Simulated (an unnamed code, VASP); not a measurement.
What PBEsol and r²SCAN cost for SrTiO3

The system is a periodic cell of composition SrTiO3. A run at the r²SCAN level (5 atoms, 7×7×7 k mesh) took 14 min in VASP, with 1 MPI rank on an Intel Xeon.

Cell: 5 atoms, edges of 3.849, 3.849 and 3.943 Å, angles of 90°, 11.69 Å³ per atom. Single points with forces and stress, computed with VASP 6.6.1. Settings: a 7×7×7 k mesh; no spin polarisation.

Method  Basis                             Gap (eV)  Pressure (GPa)  Wall time  Hardware                      Notes
PBEsol  PAW (O, Sr_sv, Ti_sv), 600 eV     1.88      2.3             47 s       1 MPI rank, AMD EPYC (Zen 5)  also fields on a grid
r²SCAN  PAW (O_h, Sr_sv, Ti_sv), 1480 eV  2.38      5.2             14 min     1 MPI rank, Intel Xeon

No ratio is drawn from the two times, since the runs differ in hardware and settings. The time of r²SCAN includes a first step with PBE, which took 4.3 min.

Starting cell: 5 atoms, space group P4/mmm, edges of 3.849, 3.849 and 3.978 Å, angles of 90°, 11.79 Å³ per atom. Relaxation of the atoms and part of the cell, run with the unnamed code. Settings: plane waves to 500 eV with PAW; a 7×7×7 k mesh; no spin polarisation; r²SCAN. Result: relaxed volume 11.69 Å³/atom, gap 2.36 eV.

Each step of the r²SCAN (VASP) run was launched with:
    mpirun -np 1 vasp_std > vasp.out

Each time is the wall time of a single run on a shared host, where other jobs can slow it. Gaps are read on the k mesh, which can miss the band edges. The results hold for the settings shown, and need not be converged.
